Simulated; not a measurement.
# The cost of calculations on C3H3NS

C3H3NS has 8 atoms, and is taken here with a charge of −1 and with spin multiplicity 2. A run at the PBE-QIDH/aug-pcseg-2 level (303 basis functions) took 86 s, on 2 threads of an Arm Neoverse V2. Every run below took under five minutes.

Neighbour distances include: C–S 1.76 Å, C–N 1.27 Å, C–C 1.20 to 1.43 Å, S–H 1.34 Å. Single points, run with an electronic-structure code. Settings: unrestricted. Each run used 2 threads of an Arm Neoverse V2.

| Method | Basis | Energy (hartree) | Wall time | Notes |
| --- | --- | --- | --- | --- |
| ωB97 | STO-3G (32 functions) | −562.20179 | 10 s | density fitting |
| PBE-QIDH | aug-pcseg-2 (303 functions) | −568.57787 | 86 s | 9 frozen orbitals; no search from other starts; also forces |

No ratio is drawn from the two times, since the runs differ in settings.

The PBE-QIDH/aug-pcseg-2 run was launched with `dft run in.yaml --threads 2 --pin off --events-out ev --progress --plain --max-ram 4352MiB`.

Each time is the wall time of a single run on a host shared with other jobs, which makes it rough. The program was a development build of December 2026, and later builds may differ in speed. Unless noted, its times include a search for a lower state from other starts. Results belong to these settings; their convergence is not shown here.
